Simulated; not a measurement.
How long does PBE0 take for C3H18Al3N3?

C3H18Al3N3 has 27 atoms, and is taken here with a charge of +1 and with spin multiplicity 2. A run at the PBE0-D4/def2-TZVP level (405 basis functions) took 66 s, on 4 threads of an Arm Neoverse V2. Every run below took under five minutes.

Neighbour distances include: Al–N 1.97 to 1.98 Å, C–N 1.49 Å, Al–H 1.61 Å, N–H 1.03 Å. Single points, computed with an electronic-structure code. Settings: def2-TZVP (405 functions); unrestricted; no search from other starts. Hardware for each run: 4 threads of an Arm Neoverse V2.

Method   Energy (hartree)  Wall time  Notes
BLYP-D4  −1016.58535       18 s       started from an earlier run
PBE-D4   −1015.89025       17 s       started from an earlier run
PBE0-D4  −1015.98107       66 s

No ratio to PBE-D4 is drawn for PBE0-D4, since the runs differ in settings.

The PBE0-D4 run was launched with:
    dft run in.yaml --threads 4 --pin off --events-out ev --progress --plain --max-ram 6963MiB

Times are wall-clock times, each measured once on a host shared with other jobs, which makes it rough. The times of the program are those of a development build of December 2026. Results belong to these settings; their convergence is not shown here.
